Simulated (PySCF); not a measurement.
# Timings for C6H14OSSi: WP04 and PBE0

C6H14OSSi (SMILES COC1C[SiH2]C(SC)C1) has 23 atoms, and is taken here as neutral and with spin multiplicity 1. A run at the PBE0/def2-SVP level (204 basis functions) took 23 s in PySCF, on 1 thread of an AMD EPYC 7R43 (Zen 3). Every run below took under a minute.

Neighbour distances include: C–S 1.81 to 1.83 Å, Si–C 1.90 to 1.92 Å, C–O 1.40 to 1.42 Å, C–C 1.52 to 1.53 Å. NMR calculation, run with PySCF 2.14.0 (with in-house routines). Settings: 6-31G* (162 functions); density fitting. WP04 took 38 s on 1 thread of an AMD EPYC 7R43 (Zen 3). Result: mean C shielding 145.0 ppm, mean H shielding 30.14 ppm, HOMO–LUMO gap 6.13 eV.

The geometry is the same as above. Single point, run with PySCF 2.14.0 (with in-house routines). Settings: def2-SVP (204 functions); density fitting. PBE0 took 23 s on 1 thread of an AMD EPYC 7R43 (Zen 3). Result: energy −998.88804 hartree, HOMO–LUMO gap 6.83 eV, dipole 1.39 D.

Each time is the wall time of a single run on a shared host, where other jobs can slow it. Results belong to these settings; their convergence is not shown here.
